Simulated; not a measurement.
# GeSiC2: results and run times by method

The system is a periodic cell of composition GeSiC2. A run at the HSE06+SOC level (64 atoms, 1×1×1 k mesh) took 26 min, on 7 threads of an Arm Neoverse V2.

Cell: 64 atoms, space group P1, edges of 8.920 Å, angles of 90°, 11.09 Å³ per atom. Single point with forces, populations and analysis of states, run with an electronic-structure code. Settings: plane waves to 420 eV with PAW; a 1×1×1 k mesh; noncollinear spin. HSE06+SOC took 26 min on 7 threads of an Arm Neoverse V2. Result: largest force 0.149 eV/Å.

At one k point in this cell, the results of HSE06+SOC may be off.

Starting cell: 64 atoms, space group P1, edges of 8.922 Å, angles of 90°, 11.10 Å³ per atom. Relaxation of the atoms and part of the cell, computed with an electronic-structure code. Further output: populations. Settings: plane waves to 420 eV with PAW; a 1×1×1 shifted k mesh; no spin polarisation; symmetry off. PBEsol took 41 s on 7 threads of an Arm Neoverse V2. Result: relaxed volume 11.09 Å³/atom, gap 2.42 eV.

The HSE06+SOC run was launched with `dft run in.yaml --threads 7 --pin off --max-ram 13300MiB --runs-dir r --events-out ev --progress --plain`.

Each time is the wall time of a single run on a shared host, where other jobs can slow it. The times of the program are those of a development build of December 2026. With spin, its times can include a search for a lower state. Gaps are read on the k mesh, which can miss the band edges. The 1×1×1 mesh is coarse, and a denser one would cost more. The results hold for the settings shown, and need not be converged.
